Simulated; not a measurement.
CH7ISi2: results and run times by method

CH7ISi2 (SMILES [SiH3]C([SiH3])I) has 11 atoms, and is taken here as neutral and with spin multiplicity 1. A run at the CCSD(T)/def2-TZVPP level (263 basis functions) finished in 3.2 min, on 4 threads of an Arm Neoverse V2. Every run below took under five minutes.

Neighbour distances: C–I 2.15 Å, Si–C 1.88 Å, Si–H 1.48 to 1.49 Å, C–H 1.09 Å. Single points, computed with an electronic-structure code. Settings: core potential. Hardware for each run: 4 threads of an Arm Neoverse V2.

Method     Basis                       Energy (hartree)  Correlation energy (hartree)  HOMO–LUMO gap (eV)  Dipole (D)  Wall time  Notes
PBE-D4     def2-TZVPP (263 functions)  −918.66491        –                             3.93                0.94        2.8 s      also forces
r²SCAN-D4  def2-TZVPP (263 functions)  −919.07447        –                             4.37                1.05        4.9 s      also forces
B3LYP-D4   def2-TZVPP (263 functions)  −919.20009        –                             5.50                1.02        5.5 s      also forces
PBE0-D4    def2-TZVPP (263 functions)  −918.76044        –                             5.93                –           3.3 s
ωB97X-V    def2-TZVPP (263 functions)  −918.92598        –                             10.28               –           9.0 s
B2PLYP     def2-TZVPP (263 functions)  −918.58471        –                             –                   –           6.0 s      15 frozen orbitals
MP2        def2-QZVPP (489 functions)  −917.65833        −1.13460                      –                   –           21 s       15 frozen orbitals
CCSD(T)    def2-TZVPP (263 functions)  −917.48569        −0.98337                      –                   –           3.2 min    15 frozen orbitals

On like hardware and at like settings, r²SCAN-D4/def2-TZVPP took about 1.8 times as long as PBE-D4/def2-TZVPP, and B3LYP-D4/def2-TZVPP about 2.0 times. No ratio to PBE-D4/def2-TZVPP is drawn for the other higher levels, since the runs differ in settings.

The CCSD(T)/def2-TZVPP run was launched with:
    dft run in.yaml --threads 4 --pin off --events-out ev --progress --plain --max-ram 10444MiB

Each time is the wall time of a single run on a host shared with other jobs, which makes it rough. The program was a development build of December 2026, and later builds may differ in speed. Unless noted, its times include a search for a lower state from other starts. Results belong to these settings; their convergence is not shown here.
